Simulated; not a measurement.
# C8H5: results and run times by method

C8H5 has 13 atoms, and is taken here with a charge of +1 and with spin multiplicity 1. A run at the CCSD(T)/def2-SVP level (137 basis functions) needed 25 s, on 4 threads of an Arm Neoverse V1, building on an earlier run.

Neighbour distances: C–C 1.28 to 1.42 Å, C–H 1.09 to 1.10 Å. Single points, run with an electronic-structure code. Settings: no search from other starts; started from an earlier run. Hardware for each run: 4 threads of an Arm Neoverse V1.

| Method | Basis | Energy (hartree) | Correlation energy (hartree) | HOMO–LUMO gap (eV) | Wall time | Notes |
| --- | --- | --- | --- | --- | --- | --- |
| BLYP-D4 | def2-TZVP (278 functions) | −307.38895 | – | 1.01 | 3.2 s |  |
| PBE-D4 | def2-TZVP (278 functions) | −307.08817 | – | 0.97 | 3.4 s | also forces |
| r²SCAN-D4 | def2-TZVP (278 functions) | −307.28592 | – | 1.22 | 6.0 s |  |
| HSE06-D4 | def2-TZVP (278 functions) | −307.07212 | – | 1.98 | 4.5 s |  |
| PBE0-D4 | def2-TZVP (278 functions) | −307.08883 | – | 2.73 | 4.3 s |  |
| r²SCANh-D4 | def2-TZVP (278 functions) | −307.26347 | – | 1.89 | 7.5 s |  |
| MP2 | def2-TZVP (278 functions) | −306.66649 | −1.21950 | – | 14 s | 8 frozen orbitals |
| CCSD(T) | def2-SVP (137 functions) | −306.22836 | −1.12231 | – | 25 s | 8 frozen orbitals |

No ratio to PBE-D4/def2-TZVP is drawn for the higher levels, since the runs differ in settings.

The CCSD(T)/def2-SVP run was launched with `dft run in.yaml --threads 4 --pin off --events-out ev --progress --plain --max-ram 4787MiB`.

Each time is the wall time of a single run on a host shared with other jobs, which makes it rough. The program was a development build of December 2026, and later builds may differ in speed. Results belong to these settings; their convergence is not shown here.
